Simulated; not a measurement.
AlBSe2: results and run times by method

AlBSe2 (SMILES [Al][Se]B=[Se]) has 4 atoms, and is taken here as neutral and with spin multiplicity 1. A run at the r²SCAN-D4/def2-SVP level (96 basis functions) took 3.3 s, on 2 threads of an Arm Neoverse N1.

Neighbour distances: Al–Se 2.33 Å, B–Se 1.72 to 1.84 Å. Single points, run with an electronic-structure code. Hardware for each run: 2 threads of an Arm Neoverse N1.

Method     Basis                    Energy (hartree)  Wall time  Notes
r²SCAN-D4  def2-SVP (96 functions)  −5069.70357       3.3 s      no search from other starts
HF         STO-3G (50 functions)    −5010.57063       0.53 s

No cost ratio is given, since the runs differ in settings.

The r²SCAN-D4/def2-SVP run was launched with:
    dft run input.yaml --threads 2 --pin off --max-ram 4350MiB --events-out events.jsonl --progress --plain --runs-dir runs

Times are wall-clock times, each measured once on a shared host, where other jobs can slow it. The program was a development build of December 2026, and later builds may differ in speed. Unless noted, its times include a search for a lower state from other starts. Results belong to these settings; their convergence is not shown here.
